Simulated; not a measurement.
# What PBE and RPA@PBE cost for Co3

Co3 has 3 atoms, and is taken here as neutral and with spin multiplicity 2. A run at the RPA@PBE/def2-TZVP level (135 basis functions) needed 22 s, on 4 threads of an AMD EPYC 7B13 (Zen 3), building on an earlier run. Every run below took under five minutes.

Neighbour distances: Co–Co 2.37 to 2.59 Å. Single points, computed with an electronic-structure code. Settings: unrestricted; no search from other starts. Hardware for each run: 4 threads of an AMD EPYC 7B13 (Zen 3).

| Method | Basis | Energy (hartree) | Correlation energy (hartree) | Dipole (D) | Wall time | Notes |
| --- | --- | --- | --- | --- | --- | --- |
| BLYP-D4 | def2-TZVP (135 functions) | −4148.55821 | – | – | 13 s | started from an earlier run |
| PBE-D4 | def2-TZVP (135 functions) | −4147.60119 | – | – | 13 s | started from an earlier run |
| r²SCAN-D4 | def2-TZVP (135 functions) | −4148.24181 | – | 0.36 | 2.1 min | started from an earlier run; also forces |
| HF | 6-31G (81 functions) | −4143.30196 | – | – | 26 s |  |
| B3LYP-D4 | def2-TZVP (135 functions) | −4148.40146 | – | – | 44 s | started from an earlier run |
| BHLYP-D4 | def2-TZVP (135 functions) | −4148.11367 | – | – | 87 s | started from an earlier run |
| PBE0-D4 | def2-TZVP (135 functions) | −4147.57289 | – | – | 58 s | started from an earlier run |
| MP2 | def2-TZVP (135 functions) | −4145.67110 | −1.66510 | – | 29 s | 15 frozen orbitals; started from an earlier run |
| RPA@PBE | def2-TZVP (135 functions) | −4146.09430 | −2.47180 | – | 22 s | 15 frozen orbitals; started from an earlier run |

No ratio to PBE-D4/def2-TZVP is drawn for the higher levels, because of different settings or a start from an earlier run. ⟨S²⟩ of the unrestricted determinant reaches 4.83, against 0.75 for a pure spin state.

The RPA@PBE/def2-TZVP run was launched with `dft run in.yaml --threads 4 --pin off --events-out ev --progress --plain --max-ram 3916MiB`.

Times are wall-clock times, each measured once on a host shared with other jobs, which makes it rough. The times of the program are those of a development build of December 2026. The results hold for the settings shown, and need not be converged.
